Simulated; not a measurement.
The cost of calculations on AuSn

The system is a crystal of composition AuSn. A relaxation of cell and atoms at the r²SCAN level (2 atoms, 6×6×6 k mesh) finished in 21 s, on 1 thread of an Arm Neoverse V2. Every run below took under a minute.

Starting cell: 2 atoms, space group Pm-3m, edges of 3.602 Å, angles of 90°, 23.36 Å³ per atom. Relaxations of cell and atoms, run with an electronic-structure code. Settings: no spin polarisation.

Method  Basis        k mesh    Relaxed volume (Å³/atom)  Gap (eV)  Wall time  Hardware
PBE     PAW, 420 eV  16×16×16  22.51                     none      23 s       1 thread, Intel Xeon 6975P-C (Granite Rapids)
r²SCAN  PAW, 500 eV  6×6×6     22.01                     none      21 s       1 thread, Arm Neoverse V2

No ratio is drawn from the two times, since the runs differ in hardware and settings.

The r²SCAN run was launched with:
    dft run input.yaml --threads 1 --pin off --max-ram 2560MiB --backend cpu --events-out ev --progress --plain --runs-dir out

Times are wall-clock times, each measured once on a host shared with other jobs, which makes it rough. The times of the program are those of a development build of December 2026. The results hold for the settings shown, and need not be converged.
